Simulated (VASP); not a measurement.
# What PBEsol and HSE06 cost for Mg9ZnO10

The system is an interface cell of composition Mg9ZnO10. A run at the HSE06 level (20 atoms, 4×4×1 k mesh) took 15 min in VASP, on one NVIDIA H100 GPU and 4 MPI ranks on an AMD EPYC 7R13 (Zen 3).

Cell: 20 atoms, edges of 2.980, 2.980 and 21.114 Å, angles of 90°. Single points with forces and stress, run with VASP 6.6.1. Settings: plane waves to 520 eV with PAW (Mg, O, Zn); no spin polarisation.

| Method | k mesh | Gap (eV) | Largest force (eV/Å) | Wall time | Hardware | Notes |
| --- | --- | --- | --- | --- | --- | --- |
| PBEsol | 6×6×1 | 2.85 | 0.049 | 3.1 min | 1 MPI rank, AMD EPYC 7R13 (Zen 3) |  |
| HSE06 | 4×4×1 | 4.74 | 0.078 | 15 min | 1 × NVIDIA H100 + 4 MPI ranks, AMD EPYC 7R13 (Zen 3) | PRECFOCK = Fast |

No cost ratio is given, since the runs differ in hardware and settings. The time of HSE06 includes a first step with PBE, which took 35 s. A busy host probably lengthened the runs of PBEsol and HSE06.

Each step of the HSE06 run was launched with `mpirun -np 4 vasp_std > vasp.out`.

Times are wall-clock times, each measured once on a shared host, where other jobs can slow it. Other jobs may have used the GPU too. Gaps lie between the cell's highest filled and lowest empty level on the k mesh. The results hold for the settings shown, and need not be converged.
